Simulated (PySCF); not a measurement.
# How long does B3LYP take for LaNH3Cl3?

LaNH3Cl3 has 8 atoms, and is taken here as neutral and with spin multiplicity 1. A run at the B3LYP level (116 basis functions) finished in 8.4 s in PySCF, on 2 threads of an Intel Xeon Platinum 8488C (Sapphire Rapids), building on an earlier run.

Neighbour distances: La–Cl 2.64 Å, La–N 2.63 Å, N–H 1.02 Å. Single points with forces, run with PySCF 2.14.0. Settings: La lcecp-1-SVP with ECP46, Cl def2-SVP, N def2-SVP, H def2-SVP (116 functions); density fitting; started from an earlier run. Each one ran with 2 threads of an Intel Xeon Platinum 8488C (Sapphire Rapids).

| Method | Energy (hartree) | HOMO–LUMO gap (eV) | Dipole (D) | Wall time |
| --- | --- | --- | --- | --- |
| BLYP | −1468.50768 | 4.79 | 3.93 | 9.4 s |
| PBE | −1467.95979 | 5.00 | 3.97 | 8.7 s |
| TPSS | −1468.66465 | 5.34 | 3.91 | 12 s |
| B3LYP | −1468.64003 | 6.40 | 3.89 | 8.4 s |

No ratio to PBE is drawn for TPSS or B3LYP, because of a start from an earlier run.

The B3LYP run was launched with `OMP_NUM_THREADS=2 python run.py`.

Times are wall-clock times, each measured once on a shared host, where other jobs can slow it. Results belong to these settings; their convergence is not shown here.
